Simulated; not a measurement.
How long does PBE0 take for AlNH5OF?

AlNH5OF has 9 atoms, and is taken here as neutral and with spin multiplicity 1. A geometry optimisation at the PBE0/6-31G* level (74 basis functions) finished in 66 s, on 1 thread of an Arm Neoverse V1. Every run below took under five minutes.

Neighbour distances at the start include: Al–F 1.65 Å, Al–O 1.70 Å, Al–H 1.57 Å, O–H 0.96 Å. No bond of normal length joins AlH2OF and NH3, which come within 1.87 Å. Geometry optimisation, run with an electronic-structure code. Settings: 6-31G* (74 functions). PBE0 took 66 s on 1 thread of an Arm Neoverse V1. Result: energy −475.03342 hartree, dipole 4.45 D.

Neighbour distances at the start include: Al–F 1.67 Å, Al–O 1.69 Å, Al–H 1.57 Å, O–H 0.95 Å. No bond of normal length joins AlH2OF and NH3, which come within 2.13 Å. Geometry optimisation, computed with an electronic-structure code. Settings: 6-31G* (74 functions). HF took 14 s on 1 thread of an Intel Xeon 6975P-C (Granite Rapids). Result: energy −473.72672 hartree, dipole 4.55 D.

The PBE0 run was launched with:
    dft run input.yaml --threads 1 --pin off --max-ram 2048MiB --backend cpu --events-out ev --progress --plain --runs-dir out

Times are wall-clock times, each measured once on a host shared with other jobs, which makes it rough. The times of the program are those of a development build of December 2026. Unless noted, its times include a search for a lower state from other starts. The results hold for the settings shown, and need not be converged.
